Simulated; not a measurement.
# What HF and r²SCAN cost for SiH3Se

SiH3Se (SMILES [SiH][SeH2]) has 5 atoms, and is taken here as neutral and with spin multiplicity 2. A run at the r²SCAN-D4/def2-SVP level (65 basis functions) needed 4.5 s, on 1 thread of an Intel Xeon at 2.5 GHz (Skylake/Cascade Lake). Every run below took under ten seconds.

Neighbour distances: Si–Se 2.47 Å, Se–H 1.45 to 1.50 Å, Si–H 1.49 Å. Single points, computed with an electronic-structure code. Settings: unrestricted. Hardware for each run: 1 thread of an Intel Xeon at 2.5 GHz (Skylake/Cascade Lake).

| Method | Basis | Energy (hartree) | Wall time | Notes |
| --- | --- | --- | --- | --- |
| r²SCAN-D4 | def2-SVP (65 functions) | −2692.31956 | 4.5 s | no search from other starts |
| HF | STO-3G (30 functions) | −2660.74130 | 1.2 s |  |

No cost ratio is given, since the runs differ in settings.

The r²SCAN-D4/def2-SVP run was launched with `dft run input.yaml --threads 1 --pin off --max-ram 2610MiB --events-out events.jsonl --progress --plain --runs-dir runs`.

Each time is the wall time of a single run on a host shared with other jobs, which makes it rough. The times of the program are those of a development build of December 2026. Unless noted, its times include a search for a lower state from other starts. Results belong to these settings; their convergence is not shown here.
